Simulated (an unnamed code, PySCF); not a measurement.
# What PBE and CCSD(T) cost for C2H6BClO2

C2H6BClO2 has 12 atoms, and is taken here as neutral and with spin multiplicity 1. A run at the CCSD(T)/def2-QZVPP level (525 basis functions) finished in 27 s in the unnamed code, on one NVIDIA H100 GPU and 4 threads of an AMD EPYC 7R13 (Zen 3).

Neighbour distances: B–Cl 1.78 Å, C–O 1.40 to 1.41 Å, B–O 1.35 Å, C–H 1.10 Å. Single points, computed with the unnamed code. Hardware for each run: one NVIDIA H100 GPU and 4 threads of an AMD EPYC 7R13 (Zen 3).

| Method | Basis | Energy (hartree) | Dipole (D) | Wall time | Notes |
| --- | --- | --- | --- | --- | --- |
| PBE-D4 | def2-TZVPP | −715.07489 | 2.31 | 2.4 s | also forces |
| r²SCAN-D4 | def2-TZVPP | −715.39984 | 2.37 | 4.5 s | also forces |
| B3LYP-D4 | def2-TZVPP | −715.60656 | 2.36 | 4.1 s | also forces |
| PBE0-D4 | def2-TZVPP | −715.12984 | 2.36 | 4.0 s | also forces |
| ωB97M-V | def2-TZVPP | −715.44765 | 2.36 | 3.5 s | also forces |
| PBE-QIDH | def2-TZVPP | −715.00605 | – | 3.7 s |  |
| MP2 | def2-TZVPP | −714.49200 | – | 1.8 s |  |
| CCSD(T) | def2-TZVPP | −714.58255 | – | 3.2 s |  |
| CCSD(T) | def2-QZVPP (525 functions) | −714.68866 | – | 27 s |  |

No ratio to PBE-D4/def2-TZVPP is drawn for the higher levels, because of different settings or a GPU on a shared host.

Another geometry was used too. Neighbour distances: B–Cl 1.77 Å, C–O 1.41 to 1.42 Å, B–O 1.35 Å, C–H 1.09 Å. Single points, run with the unnamed code. Settings: def2-TZVPP. Each run used 4 threads of an Arm Neoverse V2.

| Method | Energy (hartree) | Correlation energy (hartree) | HOMO–LUMO gap (eV) | Wall time | Notes |
| --- | --- | --- | --- | --- | --- |
| BLYP-D4 | −715.50284 | – | 6.98 | 2.5 s |  |
| RPA@PBE | −715.09635 | −1.77000 | – | 7.5 s | 10 frozen orbitals |

At the same numerical settings on the same kind of machine, RPA@PBE took about 3.0 times as long as BLYP-D4.

Another geometry was used too. Neighbour distances: B–Cl 1.75 Å, C–O 1.41 to 1.42 Å, B–O 1.34 Å, C–H 1.09 Å. NMR calculations, run with PySCF 2.14.0 (with in-house routines). Settings: density fitting. Hardware for each run: 1 thread of an Arm Neoverse V2.

| Method | Basis | Mean C shielding (ppm) | Mean H shielding (ppm) | HOMO–LUMO gap (eV) | Notes |
| --- | --- | --- | --- | --- | --- |
| revPBE | 3-21G (70 functions) | 154.4 | 28.80 | 7.28 | continuum solvent, acetone |
| PBE0 | def2-SVPD (181 functions) | 142.8 | 27.85 | 8.87 |  |

The RPA@PBE/def2-TZVPP run was launched with `dft run in.yaml --threads 4 --pin off --events-out ev --progress --plain --max-ram 10444MiB`.

Times are wall-clock times, each measured once on a shared host, where other jobs can slow it. Other jobs may have used the GPU too. The unnamed code was a development build of December 2026, and later builds may differ in speed. Unless noted, its times include a search for a lower state from other starts. Results belong to these settings; their convergence is not shown here.
